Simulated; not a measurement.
# W5H12O21: results and run times by method

W5H12O21 has 38 atoms, and is taken here as neutral and with spin multiplicity 3, which need not be its ground state. A run at the PBE0-D4/def2-TZVP level (923 basis functions) took 34 s, on one NVIDIA H100 GPU and 2 threads of an AMD EPYC 7R13 (Zen 3). Every run below took under a minute.

Neighbour distances: W–W 3.29 to 3.75 Å, W–O 1.72 to 2.49 Å, O–H 0.97 to 1.05 Å. Single points, computed with an electronic-structure code. Settings: def2-TZVP (923 functions); unrestricted; no search from other starts; density fitting; core potential. Each run used one NVIDIA H100 GPU and 2 threads of an AMD EPYC 7R13 (Zen 3).
- PBE-D4 (started from an earlier run): 26 s; energy −1922.91278 hartree
- PBE0-D4: 34 s; energy −1922.43046 hartree

No ratio is drawn from the two times, since the runs differ in settings.

The PBE0-D4 run was launched with `dft run in.yaml --threads 2 --pin off --events-out ev --progress --plain --max-ram 32768MiB --backend cuda --devices 0, --max-vram 18GiB`.

Times are wall-clock times, each measured once on a host shared with other jobs, which makes it rough. Other jobs may have used the GPU too. The times of the program are those of a development build of December 2026. The results hold for the settings shown, and need not be converged.
